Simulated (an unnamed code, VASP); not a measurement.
# TiSi5: PBE and r²SCAN

The system is a crystal of composition TiSi5. A relaxation of cell and atoms at the r²SCAN level (6 atoms, 12×12×8 k mesh) finished in 4.9 min in the unnamed code, on 1 thread of an Intel Xeon at 2.5 GHz (Skylake/Cascade Lake).

Starting cell: 6 atoms, space group P6/mmm, edges of 4.412, 4.412 and 5.251 Å, angles of 90°, 90° and 120°, 14.75 Å³ per atom. Relaxation of cell and atoms, computed with the unnamed code. Settings: plane waves to 500 eV with PAW; a 12×12×8 k mesh; no spin polarisation. r²SCAN took 4.9 min on 1 thread of an Intel Xeon at 2.5 GHz (Skylake/Cascade Lake). Result: relaxed volume 14.21 Å³/atom, no gap.

Starting cell: 6 atoms, space group P-6m2, edges of 4.452, 4.452 and 5.292 Å, angles of 90°, 90° and 120°, 15.14 Å³ per atom. Relaxation of cell and atoms, run with VASP 6.6.1. Settings: plane waves to 500 eV with PAW (Si, Ti_sv); a 12×12×8 k mesh; no spin polarisation. PBE result: relaxed volume 15.01 Å³/atom, no gap.

The r²SCAN run was launched with `dft run input.yaml --threads 1 --pin off --max-ram 2560MiB --backend cpu --events-out ev --progress --plain --runs-dir out`.

Each time is the wall time of a single run on a shared host, where other jobs can slow it. The unnamed code was a development build of December 2026, and later builds may differ in speed. Results belong to these settings; their convergence is not shown here.
